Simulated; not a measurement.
# The cost of calculations on C15H14S3

C15H14S3 has 32 atoms, and is taken here with a charge of −1 and with spin multiplicity 2. A run at the PBE0-D4/def2-TZVP level (660 basis functions) needed 11 s, on one NVIDIA H100 GPU and 2 threads of an AMD EPYC 7R13 (Zen 3). Every run below took under a minute.

Neighbour distances: C–S 1.73 to 1.76 Å, C–C 1.38 to 1.50 Å, C–H 1.10 to 1.11 Å. Single points, run with an electronic-structure code. Settings: def2-TZVP (660 functions); unrestricted; no search from other starts; density fitting. Hardware for each run: one NVIDIA H100 GPU and 2 threads of an AMD EPYC 7R13 (Zen 3).
- PBE-D4 (started from an earlier run): 8.0 s; energy −1773.66137 hartree
- PBE0-D4: 11 s; energy −1773.79662 hartree

No cost ratio is given, since the runs differ in settings. The highest filled level lies above zero in at least one run, where the extra charge is then held only by the finite basis.

The PBE0-D4 run was launched with `dft run in.yaml --threads 2 --pin off --events-out ev --progress --plain --max-ram 32768MiB --backend cuda --devices 0, --max-vram 18GiB`.

Times are wall-clock times, each measured once on a host shared with other jobs, which makes it rough. Other jobs may have used the GPU too. The times of the program are those of a development build of December 2026. Results belong to these settings; their convergence is not shown here.
